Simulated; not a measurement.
KThTe2 at 3 levels of theory: results, times and hardware

The system is a crystal of composition KThTe2. A run at the r²SCAN level (4 atoms, 10×10×10 k mesh) took 40 s, on 2 threads of an Arm Neoverse V2. Every run below took under a minute.

Cell: 4 atoms, space group R-3m, edges of 8.917 Å, angles of 29°, 36.78 Å³ per atom. Single points with forces, stress and populations, run with an electronic-structure code. Settings: a 10×10×10 k mesh; no spin polarisation. Each run used 2 threads of an Arm Neoverse V2.

Method  Basis        Gap (eV)  Pressure (GPa)  Largest force (eV/Å)  Wall time  Notes
LDA     PAW, 420 eV  none      −3.1            0.222                 17 s
PBEsol  PAW, 420 eV  none      −1.9            0.178                 17 s
r²SCAN  PAW, 500 eV  none      −0.1            0.024                 40 s       also fields on a grid

No ratio to LDA is drawn for r²SCAN, since the runs differ in settings.

The r²SCAN run was launched with:
    dft run input.yaml --threads 2 --pin off --max-ram 3072MiB --backend cpu --events-out ev --progress --plain --runs-dir out

Each time is the wall time of a single run on a host shared with other jobs, which makes it rough. The times of the program are those of a development build of December 2026. Results belong to these settings; their convergence is not shown here.
